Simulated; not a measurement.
Timings for WH5F: BLYP and B3LYP

WH5F has 7 atoms, and is taken here as neutral and with spin multiplicity 1. A geometry optimisation at the B3LYP-D4/def2-SVPD level (98 basis functions) finished in 12 s, on 2 threads of an AMD EPYC 9R45 (Zen 5). Every run below took under a minute.

Neighbour distances at the start: W–F 1.84 Å, W–H 1.68 to 1.72 Å, H–H 0.72 Å. No bond of normal length joins WH3F and H2, which come within 2.89 Å. Geometry optimisation, run with an electronic-structure code. Settings: def2-SVPD (98 functions); core potential. B3LYP-D4 took 12 s on 2 threads of an AMD EPYC 9R45 (Zen 5). Result: energy −169.87226 hartree, dipole 0.16 D.

Neighbour distances at the start: W–F 1.84 Å, W–H 1.69 to 1.73 Å, H–H 0.72 Å. No bond of normal length joins WH3F and H2, which come within 2.92 Å. Geometry optimisation, computed with an electronic-structure code. Settings: def2-SVP (71 functions); core potential. BLYP took 28 s on 1 thread of an Arm Neoverse V2. Result: energy −169.79604 hartree, dipole 0.43 D.

The B3LYP-D4/def2-SVPD run was launched with:
    dft run input.yaml --threads 2 --pin off --max-ram 3072MiB --backend cpu --events-out ev --progress --plain --runs-dir out

Each time is the wall time of a single run on a shared host, where other jobs can slow it. The program was a development build of December 2026, and later builds may differ in speed. Unless noted, its times include a search for a lower state from other starts. The results hold for the settings shown, and need not be converged.
